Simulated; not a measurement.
# C3H6BrF3Si at 3 levels of theory: results, times and hardware

C3H6BrF3Si (SMILES FC(F)(F)C[SiH2]CBr) has 14 atoms, and is taken here as neutral and with spin multiplicity 1. A run at the CCSD(T)/def2-SVP level (164 basis functions) finished in 3.0 min, on 2 threads of an Arm Neoverse V2. Every run below took under five minutes.

Neighbour distances include: C–Br 1.97 Å, Si–C 1.90 to 1.91 Å, C–F 1.34 to 1.35 Å, C–C 1.51 Å. Single points, run with an electronic-structure code. Each one ran with 2 threads of an Arm Neoverse V2.

| Method | Basis | Energy (hartree) | Correlation energy (hartree) | Wall time | Notes |
| --- | --- | --- | --- | --- | --- |
| MP2 | def2-TZVPP (360 functions) | −3278.62556 | −1.64423 | 29 s | 20 frozen orbitals |
| CCSD(T) | def2-SVP (164 functions) | −3277.43173 | −1.37517 | 3.0 min | 20 frozen orbitals |

No ratio is drawn from the two times, since the runs differ in settings.

Another geometry was used too. Neighbour distances include: C–Br 1.95 Å, Si–C 1.91 Å, C–F 1.34 Å, C–C 1.49 Å. Single point, run with an electronic-structure code. Settings: def2-SVP (164 functions); no search from other starts. r²SCAN-D4 took 5.4 s on 2 threads of an Arm Neoverse V2. Result: energy −3280.18342 hartree, HOMO–LUMO gap 5.78 eV.

The CCSD(T)/def2-SVP run was launched with `dft run input.yaml --threads 2 --pin off --max-ram 5220MiB --events-out events.jsonl --progress --plain --runs-dir runs`.

Times are wall-clock times, each measured once on a host shared with other jobs, which makes it rough. The times of the program are those of a development build of December 2026. Unless noted, its times include a search for a lower state from other starts. Results belong to these settings; their convergence is not shown here.
